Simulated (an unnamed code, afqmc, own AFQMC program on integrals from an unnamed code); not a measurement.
# How long does AFQMC/CISD take for TiCl2?

TiCl2 has 3 atoms, and is taken here as neutral and with spin multiplicity 3, which need not be its ground state. A run at the AFQMC/CISD/def2-TZVP level (119 basis functions) finished in 13 min in afqmc, on one NVIDIA H100 GPU and 2 threads of an AMD EPYC 7R13 (Zen 3), building on an earlier run.

Neighbour distances: Ti–Cl 2.23 Å. Single points, computed with the unnamed code. Settings: unrestricted.

| Method | Basis | Energy (hartree) | Correlation energy (hartree) | Hardware | Notes |
| --- | --- | --- | --- | --- | --- |
| PBE | def2-TZVP (119 functions) | −1769.39472 | – | 1 thread, AMD EPYC 7R13 (Zen 3) |  |
| r²SCAN | def2-TZVP (119 functions) | −1769.90847 | – | 1 thread, AMD EPYC 7R13 (Zen 3) |  |
| B3LYP | def2-TZVP (119 functions) | −1770.04541 | – | 1 thread, AMD EPYC 7R13 (Zen 3) |  |
| PBE0 | def2-TZVP (119 functions) | −1769.49477 | – | 1 thread, AMD EPYC 7R13 (Zen 3) |  |
| B2PLYP | def2-TZVP (119 functions) | −1769.48734 | – | 1 thread, AMD EPYC 7R13 (Zen 3) | 19 frozen orbitals |
| CCSD(T) | def2-TZVPP (148 functions) | −1768.11525 | −0.49583 | 1 × NVIDIA H100 + 1 thread, AMD EPYC 7R13 (Zen 3) | 19 frozen orbitals |
| CCSD(T) | def2-QZVPP (233 functions) | −1768.20186 | −0.54113 | 1 × NVIDIA H100 + 1 thread, AMD EPYC 7R13 (Zen 3) | 19 frozen orbitals |

No ratio to PBE/def2-TZVP is drawn for the higher levels, because of different hardware or settings or searches for a lower state. A busy host probably lengthened the runs of CCSD(T)/def2-TZVPP and CCSD(T)/def2-QZVPP.

The geometry is the same as above. Single point, run with afqmc (an in-house AFQMC program). Settings: def2-TZVP (119 functions); unrestricted; 18 correlated electrons; integrals made beforehand. AFQMC/CISD (phaseless, with the CISD trial state; statistical error 0.14 millihartree; time includes a release of the constraint) took 13 min on one NVIDIA H100 GPU and 2 threads of an AMD EPYC 7R13 (Zen 3). Result: energy −1768.10063 hartree.

A busy host probably lengthened the run of AFQMC/CISD.

Neighbour distances at the start: Ti–Cl 2.15 Å. Geometry optimisation, run with the unnamed code. Settings: def2-SVP (67 functions); unrestricted; PBE0 on one NVIDIA H100 GPU and 1 thread of an AMD EPYC 7R13 (Zen 3). Result: energy −1769.06532 hartree, dipole 0.12 D.

A busy host probably lengthened the run of PBE0.

The AFQMC/CISD/def2-TZVP run was launched with `afqmc ham --method phaseless --trial cisd --walkers 1500 --populations 20 --least-time 60 --time-step 0.005 --steps-per-block 50 --equilibration-blocks 40 --max-blocks 4000 --target-error 0.00026 --factor-cut 1e-05 --start spin_pure --seed 7556 --release-times 0.24,0.6,1.2,1.8,2.6 --release-step 0.04 --release-every 4 --taylor-order 6`.

Times are wall-clock times, each measured once on a host shared with other jobs, which makes it rough. Other jobs may have used the GPU too. The unnamed code was a development build of December 2026. The results hold for the settings shown, and need not be converged.
